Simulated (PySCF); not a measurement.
# C2H5ClGeS2 at 4 levels of theory: results, times and hardware

C2H5ClGeS2 (SMILES [Cl][GeH]1[S]CC[S]1) has 11 atoms, and is taken here as neutral and with spin multiplicity 1. An NMR calculation at the B3LYP/pcSseg-1 level (172 basis functions) finished in 24 s in PySCF, on 1 thread of an Arm Neoverse V1.

Neighbour distances include: Ge–Cl 2.17 Å, Ge–S 2.21 Å, C–S 1.83 Å, C–C 1.51 Å. NMR calculations, run with PySCF 2.14.0 (with in-house routines). Settings: pcSseg-1 (172 functions); density fitting.

| Method | Mean C shielding (ppm) | Mean H shielding (ppm) | HOMO–LUMO gap (eV) | Wall time | Hardware |
| --- | --- | --- | --- | --- | --- |
| B97-D | 134.4 | 27.60 | 4.40 | 29 s | 1 thread, Arm Neoverse V1 |
| PBE | 135.2 | 27.38 | 4.41 | 29 s | 1 thread, Arm Neoverse V1 |
| B3LYP | 135.7 | 27.74 | 6.06 | 24 s | 1 thread, Arm Neoverse V1 |
| PBE0 | 142.6 | 27.64 | 6.59 | 20 s | 1 thread, Arm Neoverse V2 |

At the same numerical settings on the same kind of machine, B3LYP took about 0.80 times as long as PBE. A ratio under one can come from fewer iterations or a quieter host. No ratio to PBE is drawn for PBE0, since the runs differ in hardware.

Times are wall-clock times, each measured once on a host shared with other jobs, which makes it rough. The results hold for the settings shown, and need not be converged.
